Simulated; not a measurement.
# SiSe2 at 11 levels of theory: results, times and hardware

SiSe2 has 3 atoms, and is taken here with a charge of +1 and with spin multiplicity 4, which need not be its ground state. A run at the CCSD(T)/def2-TZVPP level (138 basis functions) took 13 s, on 4 threads of an Arm Neoverse V2, building on an earlier run. Every run below took under a minute.

Neighbour distances: Se–Se 2.35 Å, Si–Se 2.29 Å. Single points, run with an electronic-structure code. Settings: unrestricted; no search from other starts. Each one ran with 4 threads of an Arm Neoverse V2.

| Method | Basis | Energy (hartree) | Correlation energy (hartree) | Wall time | Notes |
| --- | --- | --- | --- | --- | --- |
| PBE-D4 | def2-TZVP (133 functions) | −5091.39580 | – | 1.6 s | started from an earlier run |
| B97M-V | def2-TZVP (133 functions) | −5091.29143 | – | 7.5 s | started from an earlier run |
| r²SCAN-D4 | def2-TZVP (133 functions) | −5092.20309 | – | 5.0 s | started from an earlier run |
| HF | 6-31G (67 functions) | −5087.43376 | – | 2.2 s |  |
| HSE06-D4 | def2-TZVP (133 functions) | −5091.56426 | – | 3.3 s | started from an earlier run |
| PBE0-D4 | def2-TZVP (133 functions) | −5091.56383 | – | 3.7 s | started from an earlier run |
| r²SCANh-D4 | def2-TZVP (133 functions) | −5092.19332 | – | 7.0 s | started from an earlier run |
| B2PLYP | def2-TZVP (133 functions) | −5091.36666 | – | 4.2 s | 23 frozen orbitals; started from an earlier run |
| MP2 | def2-TZVP (133 functions) | −5088.88061 | −0.57390 | 2.5 s | 23 frozen orbitals; started from an earlier run |
| RPA@PBE | def2-TZVP (133 functions) | −5089.15033 | −0.89870 | 2.9 s | 23 frozen orbitals; started from an earlier run |
| CCSD(T) | def2-TZVPP (138 functions) | −5088.92307 | −0.61621 | 13 s | 23 frozen orbitals; started from an earlier run |

No ratio to PBE-D4/def2-TZVP is drawn for the higher levels, because of different settings or a start from an earlier run. ⟨S²⟩ of the unrestricted determinant reaches 3.99, against 3.75 for a pure spin state.

The CCSD(T)/def2-TZVPP run was launched with `dft run in.yaml --threads 4 --pin off --events-out ev --progress --plain --max-ram 3916MiB`.

Each time is the wall time of a single run on a shared host, where other jobs can slow it. The program was a development build of December 2026, and later builds may differ in speed. Results belong to these settings; their convergence is not shown here.
